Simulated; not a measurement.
# What r²SCAN and HSE06 cost for CdIn26P26

The system is a supercell of composition CdIn26P26 with a charge of +1 per cell. A run at the HSE06 level (53 atoms, 1×1×1 shifted k mesh) needed 89 s, on one NVIDIA H100 GPU and 2 threads of an AMD EPYC 7R13 (Zen 3), building on an earlier run. Every run below took under five minutes.

Cell: 53 atoms, edges of 12.533 Å, angles of 60°, 26.27 Å³ per atom. Single points with forces, run with an electronic-structure code. Settings: spin-polarised; total moment held. Hardware for each run: one NVIDIA H100 GPU and 2 threads of an AMD EPYC 7R13 (Zen 3).
- r²SCAN (plane waves to 500 eV with PAW (an earlier set); 2×2×2 shifted mesh): 13 s; gap 0.09 eV, largest force 0.114 eV/Å, net moment 1.00 μB
- HSE06 (plane waves to 420 eV with PAW (an earlier set); 1×1×1 shifted mesh; started from an earlier run; also populations, field gradients and analysis of states): 89 s; largest force 0.226 eV/Å

No cost ratio is given, since the runs differ in settings. At one k point in this cell, the results of HSE06 may be off.

Each time is the wall time of a single run on a host shared with other jobs, which makes it rough. Other jobs may have used the GPU too. The times of the program are those of a development build of December 2026. With spin, its times can include a search for a lower state. Gaps lie between the cell's highest filled and lowest empty level on the k mesh. Results belong to these settings; their convergence is not shown here.
